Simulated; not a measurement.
# The cost of calculations on CAlF

CAlF has 3 atoms, and is taken here as neutral and with spin multiplicity 5, which need not be its ground state. A run at the CCSD(T)/def2-QZVPP level (184 basis functions) finished in 19 s, on 4 threads of an Arm Neoverse V1.

Neighbour distances: Al–F 1.64 Å, Al–C 1.94 Å. Single points, run with an electronic-structure code.

| Method | Basis | Energy (hartree) | Correlation energy (hartree) | Wall time | Hardware | Notes |
| --- | --- | --- | --- | --- | --- | --- |
| BLYP | cc-pVDZ (46 functions) | −380.14813 | – | 0.90 s | 1 thread, Arm Neoverse V2 | unrestricted |
| PBE | cc-pVDZ (46 functions) | −379.88470 | – | 1.1 s | 1 thread, Arm Neoverse V2 | unrestricted |
| B97M-V | cc-pVDZ (46 functions) | −380.07988 | – | 4.5 s | 1 thread, Arm Neoverse V2 | unrestricted |
| r²SCAN | cc-pVDZ (46 functions) | −380.08782 | – | 2.9 s | 1 thread, Arm Neoverse V2 | unrestricted |
| HF | cc-pVDZ (46 functions) | −379.09045 | – | 0.39 s | 1 thread, Arm Neoverse V2 | unrestricted |
| B3LYP | cc-pVDZ (46 functions) | −380.18250 | – | 1.2 s | 1 thread, Arm Neoverse V2 | unrestricted |
| PBE0 | cc-pVDZ (46 functions) | −379.91224 | – | 1.2 s | 1 thread, Arm Neoverse V2 | unrestricted |
| ωB97M-V | cc-pVDZ (46 functions) | −380.11658 | – | 6.0 s | 1 thread, Arm Neoverse V2 | unrestricted |
| B2PLYP | cc-pVDZ (46 functions) | −379.93770 | – | 1.5 s | 1 thread, Arm Neoverse V2 | 7 frozen orbitals; unrestricted |
| RPA@PBE | cc-pVDZ (46 functions) | −379.54972 | −0.48632 | 1.5 s | 1 thread, Arm Neoverse V2 | 7 frozen orbitals; unrestricted |
| CCSD(T) | cc-pVDZ (46 functions) | −379.40893 | −0.31848 | 1.8 s | 1 thread, Arm Neoverse V2 | 7 frozen orbitals; unrestricted |
| CCSD(T) | def2-TZVPP (104 functions) | −379.57272 | −0.41234 | 12 s | 1 × NVIDIA H100 + 2 threads, AMD EPYC 7R13 (Zen 3) | 7 frozen orbitals; unrestricted |
| CCSD(T) | def2-QZVPP (184 functions) | −379.61936 | −0.44579 | 19 s | 4 threads, Arm Neoverse V1 | 7 frozen orbitals; unrestricted |
| CCSDT | 6-31G (31 functions) | −379.21692 | −0.20034 | 26 s | 1 thread, Arm Neoverse V2 | 7 frozen orbitals; restricted open-shell; also forces |
| CCSDT(Q) | cc-pVDZ (46 functions) | −379.41069 | −0.32023 | 30 s | 1 thread, Arm Neoverse V2 | 7 frozen orbitals; unrestricted |

No ratio to PBE/cc-pVDZ is drawn for the higher levels, because of different hardware or settings or searches for a lower state. CCSDT(Q)/cc-pVDZ lies 1.76 millihartree below CCSD(T)/cc-pVDZ.

The CCSD(T)/def2-QZVPP run was launched with `dft run in.yaml --threads 4 --pin off --events-out ev --progress --plain --max-ram 9574MiB`.

Times are wall-clock times, each measured once on a host shared with other jobs, which makes it rough. Other jobs may have used the GPU too. The times of the program are those of a development build of December 2026. Unless noted, its times include a search for a lower state from other starts. The results hold for the settings shown, and need not be converged.
